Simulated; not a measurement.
# Timings for C4H9NO: HF and r²SCAN

C4H9NO (SMILES CC1(N)COC1) has 15 atoms, and is taken here as neutral and with spin multiplicity 1. A run at the r²SCAN-D4/def2-SVP level (129 basis functions) needed 2.9 s, on 2 threads of an Arm Neoverse V1. Every run below took under ten seconds.

Neighbour distances include: C–O 1.43 Å, C–N 1.45 Å, C–C 1.53 to 1.54 Å, N–H 1.01 Å. Single points, computed with an electronic-structure code. Hardware for each run: 2 threads of an Arm Neoverse V1.

| Method | Basis | Energy (hartree) | HOMO–LUMO gap (eV) | Wall time | Notes |
| --- | --- | --- | --- | --- | --- |
| r²SCAN-D4 | def2-SVP (129 functions) | −287.38894 | 6.69 | 2.9 s | no search from other starts |
| HF | STO-3G (39 functions) | −282.42485 | – | 0.24 s |  |

No ratio is drawn from the two times, since the runs differ in settings.

The r²SCAN-D4/def2-SVP run was launched with `dft run input.yaml --threads 2 --pin off --max-ram 5220MiB --events-out events.jsonl --progress --plain --runs-dir runs`.

Each time is the wall time of a single run on a host shared with other jobs, which makes it rough. The program was a development build of December 2026, and later builds may differ in speed. Unless noted, its times include a search for a lower state from other starts. Results belong to these settings; their convergence is not shown here.
